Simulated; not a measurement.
# What PBEsol and r²SCAN cost for PtTl2Cl6

The system is a crystal of composition PtTl2Cl6. A relaxation of cell and atoms at the r²SCAN+rVV10 level (9 atoms, 6×6×6 k mesh) finished in 2.1 min, on 4 threads of an Arm Neoverse V1.

Starting cell: 9 atoms, space group P-62m, edges of 8.455, 8.455 and 3.487 Å, angles of 90°, 90° and 120°, 23.98 Å³ per atom. Relaxation of cell and atoms, computed with an electronic-structure code. Settings: plane waves to 500 eV with PAW; a 6×6×6 k mesh; no spin polarisation. r²SCAN+rVV10 took 2.1 min on 4 threads of an Arm Neoverse V1. Result: relaxed volume 23.73 Å³/atom, no gap.

Starting cell: 9 atoms, space group P-62m, edges of 7.947, 7.947 and 4.338 Å, angles of 90°, 90° and 120°, 26.36 Å³ per atom. Relaxation of cell and atoms, run with an electronic-structure code. Further output: fields on a grid. Settings: plane waves to 420 eV with PAW; a 6×6×6 k mesh; no spin polarisation. PBEsol took 95 s on 4 threads of an Arm Neoverse V1. Result: relaxed volume 23.98 Å³/atom, no gap.

The r²SCAN+rVV10 run was launched with `dft run input.yaml --threads 4 --pin off --max-ram 4608MiB --backend cpu --events-out ev --progress --plain --runs-dir out`.

Each time is the wall time of a single run on a host shared with other jobs, which makes it rough. The times of the program are those of a development build of December 2026. Results belong to these settings; their convergence is not shown here.
